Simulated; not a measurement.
# Li19 at 8 levels of theory: results, times and hardware

Li19 has 19 atoms, and is taken here with a charge of +1 and with spin multiplicity 1. A run at the CCSD(T)/def2-SVP level (171 basis functions) needed 3.0 min, on 4 threads of an Arm Neoverse V2, building on an earlier run. Every run below took under five minutes.

Neighbour distances: Li–Li 2.73 to 3.18 Å. Single points, run with an electronic-structure code. Settings: no search from other starts. Each one ran with 4 threads of an Arm Neoverse V2.

| Method | Basis | Energy (hartree) | Correlation energy (hartree) | HOMO–LUMO gap (eV) | Wall time | Notes |
| --- | --- | --- | --- | --- | --- | --- |
| PBE | def2-SVP (171 functions) | −142.29821 | – | 0.57 | 5.0 s | started from an earlier run |
| r²SCAN | def2-TZVP (266 functions) | −142.72949 | – | 0.68 | 13 s | started from an earlier run |
| HF | STO-3G (95 functions) | −139.37252 | – | 4.39 | 0.80 s |  |
| B3LYP | def2-TZVP (266 functions) | −142.90855 | – | 1.30 | 8.0 s | started from an earlier run |
| HSE06 | def2-TZVP (266 functions) | −142.47098 | – | 0.85 | 8.0 s | started from an earlier run |
| PBE0 | def2-SVP (171 functions) | −142.36932 | – | 1.44 | 6.5 s | started from an earlier run |
| MP2 | def2-TZVP (266 functions) | −142.30021 | −0.89393 | – | 8.5 s | no frozen orbitals; started from an earlier run |
| CCSD(T) | def2-SVP (171 functions) | −141.72143 | −0.45063 | – | 3.0 min | no frozen orbitals; started from an earlier run |

No ratio to PBE/def2-SVP is drawn for the higher levels, because of different settings or a start from an earlier run.

The CCSD(T)/def2-SVP run was launched with `dft run in.yaml --threads 4 --pin off --events-out ev --progress --plain --max-ram 4787MiB`.

Each time is the wall time of a single run on a host shared with other jobs, which makes it rough. The program was a development build of December 2026, and later builds may differ in speed. Results belong to these settings; their convergence is not shown here.
